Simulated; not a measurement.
# How long does MP2 take for C3H15Si3Yb?

C3H15Si3Yb has 22 atoms, and is taken here as neutral and with spin multiplicity 2. A run at the MP2/def2-SVP level (252 basis functions) finished in 82 s, on 4 threads of an Arm Neoverse V1, building on an earlier run. Every run below took under ten minutes.

Neighbour distances include: Yb–Si 3.02 to 3.50 Å, Yb–C 2.32 to 2.39 Å, Si–C 1.84 to 1.86 Å, Yb–H 2.38 Å. Single points, computed with an electronic-structure code. Settings: unrestricted; no search from other starts; core potential; started from an earlier run. Each run used 4 threads of an Arm Neoverse V1.

| Method | Basis | Energy (hartree) | Correlation energy (hartree) | Dipole (D) | Wall time | Notes |
| --- | --- | --- | --- | --- | --- | --- |
| PBE-D4 | def2-TZVP (390 functions) | −2150.85855 | – | 3.31 | 71 s | also forces |
| revPBE-D4 | def2-TZVP (390 functions) | −2151.36923 | – | – | 71 s |  |
| r²SCAN-D4 | def2-TZVP (390 functions) | −2150.51147 | – | 3.26 | 6.5 min | also forces |
| PBE0-D4 | def2-TZVP (390 functions) | −2150.58374 | – | – | 2.5 min |  |
| PBE-QIDH | def2-TZVP (390 functions) | −2149.40489 | – | – | 9.4 min | 22 frozen orbitals |
| MP2 | def2-SVP (252 functions) | −2146.35329 | −1.87592 | – | 82 s | 22 frozen orbitals |

No ratio to PBE-D4/def2-TZVP is drawn for the higher levels, because of different settings or a start from an earlier run.

The MP2/def2-SVP run was launched with `dft run in.yaml --threads 4 --pin off --events-out ev --progress --plain --max-ram 6963MiB`.

Times are wall-clock times, each measured once on a shared host, where other jobs can slow it. The program was a development build of December 2026, and later builds may differ in speed. Results belong to these settings; their convergence is not shown here.
